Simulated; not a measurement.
# Timings for SrZn2As2: PBEsol and r²SCAN

The system is a crystal of composition SrZn2As2. A relaxation of cell and atoms at the r²SCAN+rVV10 level (5 atoms, 6×6×6 k mesh) took 74 s, on 2 threads of an Arm Neoverse V2.

Starting cell: 5 atoms, space group R-3m, edges of 8.174 Å, angles of 29.3°, 23.21 Å³ per atom. Relaxation of cell and atoms, computed with an electronic-structure code. Further output: fields on a grid. Settings: plane waves to 500 eV with PAW; a 6×6×6 k mesh; no spin polarisation. r²SCAN+rVV10 took 74 s on 2 threads of an Arm Neoverse V2. Result: relaxed volume 23.66 Å³/atom, gap 0.24 eV.

Starting cell: 10 atoms, space group P1, edges of 16.234, 8.101 and 8.106 Å, angles of 28.9°, 29.1° and 29.2°, 22.27 Å³ per atom. Relaxation of cell and atoms, computed with an electronic-structure code. Settings: plane waves to 420 eV with PAW; a 4×6×6 k mesh; no spin polarisation. PBEsol took 17 min on 2 threads of an Arm Neoverse V2. Result: relaxed volume 21.77 Å³/atom, gap 0.32 eV.

The r²SCAN+rVV10 run was launched with `dft run input.yaml --threads 2 --pin off --max-ram 2211MiB --backend cpu --events-out ev --progress --plain --runs-dir out`.

Times are wall-clock times, each measured once on a host shared with other jobs, which makes it rough. The program was a development build of December 2026, and later builds may differ in speed. Gaps are read on the k mesh, which can miss the band edges. Results belong to these settings; their convergence is not shown here.
